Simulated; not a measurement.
# C2H9AlSn: results and run times by method

C2H9AlSn has 13 atoms, and is taken here as neutral and with spin multiplicity 1. A run at the CCSD(T)/def2-TZVPP level (280 basis functions) needed 4.4 min, on 4 threads of an Arm Neoverse V1. Every run below took under five minutes.

Neighbour distances include: Al–Sn 3.25 Å, Sn–C 2.14 to 2.16 Å, Al–C 1.93 Å, Sn–H 1.71 to 1.73 Å. Single points, run with an electronic-structure code. Settings: core potential. Each run used 4 threads of an Arm Neoverse V1.

| Method | Basis | Energy (hartree) | Correlation energy (hartree) | HOMO–LUMO gap (eV) | Dipole (D) | Wall time | Notes |
| --- | --- | --- | --- | --- | --- | --- | --- |
| PBE-D4 | def2-TZVPP (280 functions) | −538.10236 | – | 4.52 | 1.78 | 3.1 s | also forces |
| r²SCAN-D4 | def2-TZVPP (280 functions) | −538.36559 | – | 5.08 | 1.78 | 6.0 s | also forces |
| PBE0-D4 | def2-TZVPP (280 functions) | −538.15721 | – | 6.42 | – | 3.8 s |  |
| ωB97M-V | def2-TZVPP (280 functions) | −538.23435 | – | 10.14 | 1.66 | 15 s | also forces |
| ωB97X-V | def2-TZVPP (280 functions) | −538.28655 | – | 10.56 | – | 11 s |  |
| B2PLYP | def2-TZVPP (280 functions) | −537.95287 | – | – | – | 6.5 s | 11 frozen orbitals |
| MP2 | def2-QZVPP (536 functions) | −537.28943 | −1.02408 | – | – | 28 s | 11 frozen orbitals |
| CCSD(T) | def2-TZVPP (280 functions) | −537.10812 | −0.85581 | – | – | 4.4 min | 11 frozen orbitals |

With matching settings and hardware, r²SCAN-D4/def2-TZVPP took about 1.9 times as long as PBE-D4/def2-TZVPP, and ωB97M-V/def2-TZVPP about 4.7 times. No ratio to PBE-D4/def2-TZVPP is drawn for the other higher levels, since the runs differ in settings.

The CCSD(T)/def2-TZVPP run was launched with `dft run in.yaml --threads 4 --pin off --events-out ev --progress --plain --max-ram 10444MiB`.

Times are wall-clock times, each measured once on a shared host, where other jobs can slow it. The times of the program are those of a development build of December 2026. Unless noted, its times include a search for a lower state from other starts. Results belong to these settings; their convergence is not shown here.
